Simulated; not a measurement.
# ZrHBr at 2 levels of theory: results, times and hardware

The system is a crystal of composition ZrHBr. A run at the r²SCAN level (6 atoms, 10×10×4 k mesh) needed 31 s, on 1 thread of an Arm Neoverse V1.

Cell: 6 atoms, space group P4/nmm, edges of 3.317, 3.317 and 9.989 Å, angles of 90°, 18.32 Å³ per atom. Single points with forces and stress, run with an electronic-structure code. Settings: a 10×10×4 k mesh; no spin polarisation. Each one ran with 1 thread of an Arm Neoverse V1.

| Method | Basis | Gap (eV) | Pressure (GPa) | Largest force (eV/Å) | Wall time | Notes |
| --- | --- | --- | --- | --- | --- | --- |
| PBE | PAW, 420 eV | 0.16 | 0.0 | 0.000 | 71 s | also bands on a path, DOS, Bader charges, populations and fields on a grid |
| r²SCAN | PAW, 500 eV | 0.24 | −0.4 | 0.009 | 31 s |  |

No ratio is drawn from the two times, since the runs differ in settings.

The r²SCAN run was launched with `dft run input.yaml --threads 1 --pin off --max-ram 2560MiB --backend cpu --events-out ev --progress --plain --runs-dir out`.

Each time is the wall time of a single run on a shared host, where other jobs can slow it. The times of the program are those of a development build of December 2026. Gaps are read on the k mesh, which can miss the band edges. Results belong to these settings; their convergence is not shown here.
